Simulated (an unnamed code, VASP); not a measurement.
# Si30Bi: results and run times by method

The system is a supercell of composition Si30Bi. A run at the HSE06 level (31 atoms, 1×1×1 shifted k mesh) finished in 34 min in VASP, with 1 MPI rank on an Intel Xeon Platinum 8259CL (Cascade Lake).

Cell: 31 atoms, edges of 9.474 Å, angles of 109.5°, 21.12 Å³ per atom. Single points with forces, stress and populations, computed with VASP 6.6.1. Settings: plane waves to 400 eV with PAW (Bi_d, Si); spin-polarised; total moment held.

| Method | k mesh | Pressure (GPa) | Largest force (eV/Å) | Net moment (μB) | Wall time | Hardware | Notes |
| --- | --- | --- | --- | --- | --- | --- | --- |
| PBE | 2×2×2 shifted | 0.4 | 0.140 | 1.00 | 12 min | 1 MPI rank, Intel Xeon |  |
| HSE06 | 1×1×1 shifted | −1.1 | 0.421 | 1.00 | 34 min | 1 MPI rank, Intel Xeon Platinum 8259CL (Cascade Lake) | PRECFOCK = Fast; also fields on a grid |

No cost ratio is given, since the runs differ in hardware and settings. The time of HSE06 includes a first step with PBE, which took 10 min.

The cell is the same as above. Single points with forces, computed with the unnamed code. Settings: spin-polarised; total moment held. Hardware for each run: 8 threads of an Intel Xeon Platinum 8259CL (Cascade Lake).

| Method | Basis | k mesh | Gap (eV) | Largest force (eV/Å) | Net moment (μB) |
| --- | --- | --- | --- | --- | --- |
| PBE | PAW (an earlier set), 420 eV | 2×2×2 shifted | none | 0.141 | 1.00 |
| r²SCAN | PAW (an earlier set), 500 eV | 1×1×1 shifted | 0.63 | 0.302 | 1.00 |

Each step of the HSE06 run was launched with `mpirun -np 1 vasp_std > vasp.out`.

Each time is the wall time of a single run on a host shared with other jobs, which makes it rough. The unnamed code was a development build of December 2026. Gaps lie between the cell's highest filled and lowest empty level on the k mesh. The 1×1×1 mesh is coarse, and a denser one would cost more. Results belong to these settings; their convergence is not shown here.
